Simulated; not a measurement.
CH6BSi: results and run times by method

CH6BSi (SMILES [BH3-][CH+][SiH2+]) has 9 atoms, and is taken here with a charge of +1 and with spin multiplicity 1. A run at the r²SCAN-D4/def2-SVP level (76 basis functions) needed 3.9 s, on 1 thread of an Intel Xeon at 2.5 GHz (Skylake/Cascade Lake). Every run below took under ten seconds.

Neighbour distances include: Si–C 1.83 Å, B–C 1.47 Å, Si–H 1.45 to 1.46 Å, C–H 1.09 Å. Single points, computed with an electronic-structure code. Each one ran with 1 thread of an Intel Xeon at 2.5 GHz (Skylake/Cascade Lake).

Method     Basis                    Energy (hartree)  Wall time  Notes
r²SCAN-D4  def2-SVP (76 functions)  −355.43515        3.9 s      no search from other starts
HF         STO-3G (25 functions)    −350.47826        0.56 s

No ratio is drawn from the two times, since the runs differ in settings.

The r²SCAN-D4/def2-SVP run was launched with:
    dft run input.yaml --threads 1 --pin off --max-ram 2610MiB --events-out events.jsonl --progress --plain --runs-dir runs

Times are wall-clock times, each measured once on a shared host, where other jobs can slow it. The program was a development build of December 2026, and later builds may differ in speed. Unless noted, its times include a search for a lower state from other starts. Results belong to these settings; their convergence is not shown here.
